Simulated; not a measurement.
# How long does r²SCAN take for ZrH3?

The system is a crystal of composition ZrH3. A run at the r²SCAN level (4 atoms, 12×12×12 k mesh) took 2.7 s, on 2 threads of an Arm Neoverse V1.

Cell: 4 atoms, space group Fm-3m, edges of 3.423 Å, angles of 60°, 7.09 Å³ per atom. Single points with forces, stress and populations, computed with an electronic-structure code. Settings: a 12×12×12 k mesh; no spin polarisation. Hardware for each run: 2 threads of an Arm Neoverse V1.

| Method | Basis | Gap (eV) | Pressure (GPa) | Wall time | Notes |
| --- | --- | --- | --- | --- | --- |
| LDA | PAW, 420 eV | none | −7.1 | 1.0 s |  |
| PBEsol | PAW, 420 eV | none | −4.5 | 1.0 s |  |
| r²SCAN | PAW, 500 eV | none | −0.9 | 2.7 s | also fields on a grid |

No ratio to LDA is drawn for r²SCAN, since the runs differ in settings.

The r²SCAN run was launched with `dft run input.yaml --threads 2 --pin off --max-ram 2662MiB --backend cpu --events-out ev --progress --plain --runs-dir out`.

Each time is the wall time of a single run on a shared host, where other jobs can slow it. The program was a development build of December 2026, and later builds may differ in speed. Results belong to these settings; their convergence is not shown here.
